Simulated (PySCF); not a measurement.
# What PBE and CCSD(T) cost for CH3F3N

CH3F3N has 8 atoms, and is taken here as neutral and with spin multiplicity 2. A run at the CCSD(T)/def2-SVP level (85 basis functions) needed 89 s in PySCF, on 2 threads of an Intel Xeon 6975P-C (Granite Rapids). Every run below took under five minutes.

Neighbour distances: C–F 1.32 to 1.33 Å, N–H 1.02 to 1.25 Å, C–H 1.33 Å. The geometry comes from a search for a transition state. Single points, run with PySCF 2.14.0. Settings: unrestricted; density fitting. Each one ran with 2 threads of an Intel Xeon 6975P-C (Granite Rapids).

| Method | Basis | Energy (hartree) | Correlation energy (hartree) | Dipole (D) | Wall time | Notes |
| --- | --- | --- | --- | --- | --- | --- |
| PBE-D4 | def2-TZVPP (197 functions) | −393.89830 | – | 1.51 | 12 s |  |
| SVWN5 | def2-TZVPP (197 functions) | −391.59478 | – | 1.55 | 7.5 s |  |
| r²SCAN-D4 | def2-TZVPP (197 functions) | −394.11495 | – | 1.63 | 24 s |  |
| B3LYP-D4 | def2-TZVPP (197 functions) | −394.29073 | – | 1.71 | 12 s |  |
| PBE0-D4 | def2-TZVPP (197 functions) | −393.89235 | – | 1.72 | 1.7 min |  |
| ωB97M-V | def2-TZVPP (197 functions) | −394.16530 | – | 1.74 | 59 s |  |
| B2PLYP | def2-TZVPP (197 functions) | −394.04243 | – | – | 86 s | 5 frozen orbitals |
| MP2 | def2-TZVPP (197 functions) | −393.57977 | −1.11807 | – | 24 s | 5 frozen orbitals |
| CCSD(T) | def2-SVP (85 functions) | −392.87229 | −0.90230 | – | 89 s | 5 frozen orbitals |

On like hardware and at like settings, ωB97M-V/def2-TZVPP took about 5.0 times as long as PBE-D4/def2-TZVPP, B2PLYP/def2-TZVPP about 7.4 times and MP2/def2-TZVPP about 2.1 times. No ratio to PBE-D4/def2-TZVPP is drawn for CCSD(T)/def2-SVP, since the runs differ in settings.

The CCSD(T)/def2-SVP run was launched with `python input.py`.

Each time is the wall time of a single run on a host shared with other jobs, which makes it rough. The results hold for the settings shown, and need not be converged.
